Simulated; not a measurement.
LiH3 at 3 levels of theory: results, times and hardware

The system is a crystal of composition LiH3. A run at the HSE06 level (4 atoms, 8×8×4 k mesh) needed 2.0 min, on 1 thread of an Intel Xeon 6975P-C (Granite Rapids). Every run below took under five minutes.

Cell: 4 atoms, space group P4/mmm, edges of 2.735, 2.735 and 6.193 Å, angles of 90°, 11.58 Å³ per atom. Single points with forces, stress, bands on a path, DOS, populations and fields on a grid, computed with an electronic-structure code. Settings: plane waves to 420 eV with PAW; no spin polarisation. Each one ran with 1 thread of an Intel Xeon 6975P-C (Granite Rapids).

Method  k mesh   Gap (eV)  Pressure (GPa)  Largest force (eV/Å)  Wall time  Notes
PBE     10×10×6  0.76      0.0             0.001                 19 s       also Bader charges
PBEsol  10×10×6  0.53      0.0             0.355                 19 s       also Bader charges
HSE06   8×8×4    1.65      −0.3            0.214                 2.0 min

No ratio to PBE is drawn for HSE06, since the runs differ in settings.

The HSE06 run was launched with:
    dft run input.yaml --threads 1 --pin off --max-ram 2560MiB --backend cpu --events-out ev --progress --plain --runs-dir out

Times are wall-clock times, each measured once on a host shared with other jobs, which makes it rough. The times of the program are those of a development build of December 2026. Gaps are read on the k mesh, which can miss the band edges. The results hold for the settings shown, and need not be converged.
